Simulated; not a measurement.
# CaHf31O64 at 2 levels of theory: results, times and hardware

The system is a supercell of composition CaHf31O64. A run at the r²SCAN level (96 atoms, 1×1×1 k mesh) needed 3.6 s, on one NVIDIA H100 GPU and 4 threads of an AMD EPYC 7R13 (Zen 3).

Cell: 96 atoms, edges of 10.323, 10.425 and 10.705 Å, angles of 90°, 99.7° and 90°, 11.83 Å³ per atom. Single points with forces, computed with an electronic-structure code. Settings: a 1×1×1 k mesh; no spin polarisation. Each one ran with one NVIDIA H100 GPU and 4 threads of an AMD EPYC 7R13 (Zen 3).

| Method | Basis | Gap (eV) | Largest force (eV/Å) | Wall time | Notes |
| --- | --- | --- | --- | --- | --- |
| PBE | PAW (an earlier set), 420 eV | 0.08 | 0.009 | 1.9 s | started from an earlier run |
| r²SCAN | PAW (an earlier set), 500 eV | 0.08 | 0.215 | 3.6 s |  |

No cost ratio is given, since the runs differ in settings.

Times are wall-clock times, each measured once on a shared host, where other jobs can slow it. Other jobs may have used the GPU too. The program was a development build of December 2026, and later builds may differ in speed. Gaps lie between the cell's highest filled and lowest empty level on the k mesh. Results belong to these settings; their convergence is not shown here.
